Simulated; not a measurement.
# ZnAl35N35: results and run times by method

The system is a supercell of composition ZnAl35N35 with a charge of −1 per cell. A run at the HSE06 level (71 atoms, 1×1×1 shifted k mesh) finished in 4.1 min, on 8 threads of an Arm Neoverse V2, building on an earlier run. Every run below took under five minutes.

Cell: 71 atoms, edges of 9.389, 9.389 and 10.035 Å, angles of 90°, 90° and 120°, 10.79 Å³ per atom. Single points with forces, computed with an electronic-structure code. Settings: spin-polarised; total moment held. Each one ran with 8 threads of an Arm Neoverse V2.

| Method | Basis | k mesh | Gap (eV) | Largest force (eV/Å) | Net moment (μB) | Wall time | Notes |
| --- | --- | --- | --- | --- | --- | --- | --- |
| PBE | PAW (an earlier set), 420 eV | 2×2×2 shifted | 0.55 | 0.179 | 1.00 | 72 s | started from an earlier run; also populations, field gradients and analysis of states |
| r²SCAN | PAW (an earlier set), 500 eV | 1×1×1 shifted | 1.25 | 0.204 | 1.00 | 33 s |  |
| HSE06 | PAW (an earlier set), 420 eV | 1×1×1 shifted | 1.62 | 0.299 | 1.00 | 4.1 min | started from an earlier run; also populations, field gradients and analysis of states |

No ratio to PBE is drawn for r²SCAN or HSE06, since the runs differ in settings.

The HSE06 run was launched with `dft run input.yaml --threads 8 --pin off --max-ram 19783MiB --backend cpu --events-out ev --progress --plain --runs-dir out`.

Each time is the wall time of a single run on a host shared with other jobs, which makes it rough. The times of the program are those of a development build of December 2026. With spin, its times can include a search for a lower state. Gaps lie between the cell's highest filled and lowest empty level on the k mesh. The 1×1×1 mesh is coarse, and a denser one would cost more. Results belong to these settings; their convergence is not shown here.
